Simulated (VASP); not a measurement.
# How long does r²SCAN take for Cs2AgBiBr6?

The system is a crystal of composition Cs2AgBiBr6. A relaxation of cell and atoms at the r²SCAN level (10 atoms, 6×6×6 k mesh) needed 32 min in VASP, with 4 MPI ranks on an Intel Xeon 6975P-C (Granite Rapids).

Starting cell: 10 atoms, space group I4/m, edges of 7.943 Å, angles of 120.5°, 120.5° and 89.1°, 35.15 Å³ per atom. Relaxations of cell and atoms, run with VASP 6.6.1. Settings: plane waves to 600 eV with PAW (Ag, Bi_d, Br, Cs_sv); a 6×6×6 k mesh; no spin polarisation. Hardware for each run: 4 MPI ranks on an Intel Xeon 6975P-C (Granite Rapids).

| Method | Relaxed volume (Å³/atom) | Gap (eV) | Wall time |
| --- | --- | --- | --- |
| LDA | 33.03 | 1.16 | 36 min |
| PBEsol | 34.87 | 1.20 | 14 min |
| r²SCAN | 36.36 | 1.74 | 32 min |

No ratio to LDA is drawn for r²SCAN, because of possibly different numbers of steps. The cell relaxes to 36.36 Å³ per atom with r²SCAN, against 33.03 with LDA.

The r²SCAN run was launched with `mpirun -np 4 vasp_std > vasp.out`.

Each time is the wall time of a single run on a shared host, where other jobs can slow it. Gaps are read on the k mesh, which can miss the band edges. Results belong to these settings; their convergence is not shown here.
